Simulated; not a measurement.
# BSiH4S: results and run times by method

BSiH4S has 7 atoms, and is taken here as neutral and with spin multiplicity 2. A run at the CCSD(T)/def2-TZVPP level (171 basis functions) took 2.1 min, on 2 threads of an Arm Neoverse N1. Every run below took under five minutes.

Neighbour distances include: Si–S 2.25 Å, B–S 1.92 Å, B–Si 1.89 Å, S–H 1.37 Å. Single points, run with an electronic-structure code. Settings: def2-TZVPP (171 functions); unrestricted. Each run used 2 threads of an Arm Neoverse N1.

| Method | Energy (hartree) | Correlation energy (hartree) | Wall time | Notes |
| --- | --- | --- | --- | --- |
| PBE-D4 | −714.54146 | – | 5.5 s |  |
| r²SCAN-D4 | −714.83544 | – | 12 s |  |
| B3LYP-D4 | −714.95327 | – | 8.0 s |  |
| PBE0-D4 | −714.60898 | – | 8.0 s |  |
| ωB97M-V | −714.82962 | – | 24 s |  |
| CCSD(T) | −713.90190 | −0.46611 | 2.1 min | 11 frozen orbitals |

No ratio to PBE-D4 is drawn for the higher levels, because of different settings or searches for a lower state.

The CCSD(T) run was launched with `dft run in.yaml --threads 2 --pin off --events-out ev --progress --plain --max-ram 4352MiB`.

Times are wall-clock times, each measured once on a host shared with other jobs, which makes it rough. The program was a development build of December 2026, and later builds may differ in speed. Unless noted, its times include a search for a lower state from other starts. Results belong to these settings; their convergence is not shown here.
